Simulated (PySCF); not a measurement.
# C5H11N3Si at 2 levels of theory: results, times and hardware

C5H11N3Si (SMILES Cc1ncnn1[SiH](C)C) has 20 atoms, and is taken here as neutral and with spin multiplicity 1. An NMR calculation at the PBE0/pcSseg-1 level (215 basis functions) needed 62 s in PySCF, on 1 thread of an Intel Xeon Platinum 8259CL (Cascade Lake). Every run below took under five minutes.

Neighbour distances include: Si–N 1.80 Å, Si–C 1.86 Å, N–N 1.36 Å, C–N 1.31 to 1.36 Å. NMR calculations, run with PySCF 2.14.0 (with in-house routines). Settings: pcSseg-1 (215 functions); density fitting. Hardware for each run: 1 thread of an Intel Xeon Platinum 8259CL (Cascade Lake).
- PBE: 1.9 min; mean C shielding 115.6 ppm, mean H shielding 29.09 ppm, HOMO–LUMO gap 5.24 eV
- PBE0 (continuum solvent, dimethylsulfoxide): 62 s; mean C shielding 117.8 ppm, mean H shielding 29.03 ppm, HOMO–LUMO gap 7.48 eV

No cost ratio is given, since the runs differ in settings.

Times are wall-clock times, each measured once on a shared host, where other jobs can slow it. The results hold for the settings shown, and need not be converged.
